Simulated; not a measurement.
# Timings for C6H15AlO: PBE, CCSD(T) and more

C6H15AlO has 23 atoms, and is taken here as neutral and with spin multiplicity 1. A run at the CCSD(T)/def2-SVP level (191 basis functions) needed 72 s, on 4 threads of an Intel Xeon Platinum 8488C (Sapphire Rapids), building on an earlier run.

Neighbour distances include: Al–O 1.69 Å, Al–C 1.95 Å, C–O 1.40 Å, C–C 1.53 Å. Single points, computed with an electronic-structure code. Settings: no search from other starts. Hardware for each run: 4 threads of an Intel Xeon Platinum 8488C (Sapphire Rapids).

| Method | Basis | Energy (hartree) | Correlation energy (hartree) | HOMO–LUMO gap (eV) | Dipole (D) | Wall time | Notes |
| --- | --- | --- | --- | --- | --- | --- | --- |
| PBE-D4 | def2-TZVP (344 functions) | −554.97470 | – | 5.05 | – | 3.5 s | started from an earlier run |
| r²SCAN-D4 | def2-TZVP (344 functions) | −555.31311 | – | 5.69 | 0.34 | 7.0 s | started from an earlier run; also forces |
| HF | 6-31G (106 functions) | −552.64363 | – | 12.98 | – | 0.75 s |  |
| B3LYP-D4 | def2-TZVP (344 functions) | −555.58980 | – | 6.76 | – | 6.0 s | started from an earlier run |
| PBE0-D4 | def2-TZVP (344 functions) | −555.04312 | – | 7.20 | – | 6.0 s | started from an earlier run |
| ωB97M-V | def2-TZVP (344 functions) | −555.33930 | – | 10.88 | – | 14 s | started from an earlier run |
| PBE-QIDH | def2-TZVP (344 functions) | −554.88805 | – | – | – | 12 s | 12 frozen orbitals; started from an earlier run |
| MP2 | def2-TZVP (344 functions) | −554.25625 | −1.33701 | – | – | 8.5 s | 12 frozen orbitals; started from an earlier run |
| RPA@PBE | def2-TZVP (344 functions) | −555.06377 | −2.22557 | – | – | 14 s | 12 frozen orbitals; started from an earlier run |
| CCSD(T) | def2-SVP (191 functions) | −553.73993 | −1.24756 | – | – | 72 s | 12 frozen orbitals; started from an earlier run |

No ratio to PBE-D4/def2-TZVP is drawn for the higher levels, because of different settings or a start from an earlier run.

The CCSD(T)/def2-SVP run was launched with `dft run in.yaml --threads 4 --pin off --events-out ev --progress --plain --max-ram 4787MiB`.

Times are wall-clock times, each measured once on a host shared with other jobs, which makes it rough. The times of the program are those of a development build of December 2026. Results belong to these settings; their convergence is not shown here.
